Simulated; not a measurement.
# How long does CCSD(T) take for C6H5NOS?

C6H5NOS (SMILES C#Cc1scnc1OC) has 14 atoms, and is taken here as neutral and with spin multiplicity 1. A run at the CCSD(T)/def2-SVP level (155 basis functions) finished in 2.5 min, on 2 threads of an Intel Xeon at 2.5 GHz (Skylake/Cascade Lake).

Neighbour distances include: C–S 1.74 to 1.76 Å, C–O 1.34 to 1.43 Å, C–N 1.31 to 1.36 Å, C–C 1.23 to 1.41 Å. Single points, run with an electronic-structure code. Each one ran with 2 threads of an Intel Xeon at 2.5 GHz (Skylake/Cascade Lake).
- MP2 (def2-TZVPP, 360 functions; 13 frozen orbitals): 58 s; energy −758.55384 hartree, correlation energy −1.54670 hartree
- CCSD(T) (def2-SVP, 155 functions; 13 frozen orbitals): 2.5 min; energy −757.81038 hartree, correlation energy −1.35322 hartree

No cost ratio is given, since the runs differ in settings.

Another geometry was used too. Neighbour distances include: C–S 1.73 to 1.74 Å, C–O 1.34 to 1.41 Å, C–N 1.29 to 1.35 Å, C–C 1.20 to 1.39 Å. Single point, computed with an electronic-structure code. Settings: def2-SVP (155 functions); no search from other starts. r²SCAN-D4 took 7.8 s on 2 threads of an Intel Xeon at 2.5 GHz (Skylake/Cascade Lake). Result: energy −759.10780 hartree, HOMO–LUMO gap 3.39 eV.

The CCSD(T)/def2-SVP run was launched with `dft run input.yaml --threads 2 --pin off --max-ram 5220MiB --events-out events.jsonl --progress --plain --runs-dir runs`.

Times are wall-clock times, each measured once on a shared host, where other jobs can slow it. The times of the program are those of a development build of December 2026. Unless noted, its times include a search for a lower state from other starts. Results belong to these settings; their convergence is not shown here.
